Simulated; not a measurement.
# The cost of calculations on SnS2

The system is a periodic cell of composition SnS2. A run at the HSE06 level (96 atoms, 1×1×1 shifted k mesh) took 1.7 min, on one NVIDIA H100 GPU and 4 threads of an AMD EPYC 7R13 (Zen 3). Every run below took under five minutes.

Cell: 96 atoms, space group P-3m1, edges of 16.979, 16.979 and 13.519 Å, angles of 124.5°, 124.5° and 95.6°, 21.71 Å³ per atom. Single points with forces, computed with an electronic-structure code. Settings: a 1×1×1 shifted k mesh; no spin polarisation. Hardware for each run: one NVIDIA H100 GPU and 4 threads of an AMD EPYC 7R13 (Zen 3).

| Method | Basis | Gap (eV) | Pressure (GPa) | Largest force (eV/Å) | Wall time | Notes |
| --- | --- | --- | --- | --- | --- | --- |
| PBE | PAW (an earlier set), 420 eV | 1.49 | – | 0.232 | 6.8 s |  |
| r²SCAN | PAW (an earlier set), 500 eV | 1.83 | 3.0 | 0.061 | 8.5 s | also stress |
| HSE06 | PAW (an earlier set), 420 eV | 2.39 | 1.8 | 0.266 | 1.7 min | also stress |

No ratio to PBE is drawn for r²SCAN or HSE06, since the runs differ in settings. From PBE to HSE06 the gap goes from 1.49 to 2.39 eV.

Times are wall-clock times, each measured once on a host shared with other jobs, which makes it rough. Other jobs may have used the GPU too. The times of the program are those of a development build of December 2026. Gaps are read on the k mesh, which can miss the band edges. The 1×1×1 mesh is coarse, and a denser one would cost more. The results hold for the settings shown, and need not be converged.
